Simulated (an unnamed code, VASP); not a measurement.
# What r²SCAN cost for Cs3NaI4

The system is a crystal of composition Cs3NaI4. A relaxation of cell and atoms at the r²SCAN+rVV10 level (8 atoms, 4×4×4 k mesh) finished in 90 s in the unnamed code, on 4 threads of an AMD EPYC (Zen 3).

Starting cell: 8 atoms, space group Pm-3m, edges of 7.454 Å, angles of 90°, 51.77 Å³ per atom. Relaxation of cell and atoms, run with the unnamed code. Settings: plane waves to 500 eV with PAW; a 4×4×4 k mesh; no spin polarisation. r²SCAN+rVV10 took 90 s on 4 threads of an AMD EPYC (Zen 3). Result: relaxed volume 52.53 Å³/atom, gap 3.74 eV.

Starting cell: 8 atoms, space group Pm-3m, edges of 7.267 Å, angles of 90°, 47.96 Å³ per atom. Relaxation of cell and atoms, computed with VASP 6.6.1. Settings: plane waves to 500 eV with PAW (Cs_sv, I, Na_pv); a 4×4×4 k mesh; no spin polarisation. PBEsol result: relaxed volume 51.88 Å³/atom, gap 3.15 eV.

The r²SCAN+rVV10 run was launched with `dft run input.yaml --threads 4 --pin off --max-ram 4608MiB --backend cpu --events-out ev --progress --plain --runs-dir out`.

Times are wall-clock times, each measured once on a shared host, where other jobs can slow it. The unnamed code was a development build of December 2026, and later builds may differ in speed. Gaps are read on the k mesh, which can miss the band edges. The results hold for the settings shown, and need not be converged.
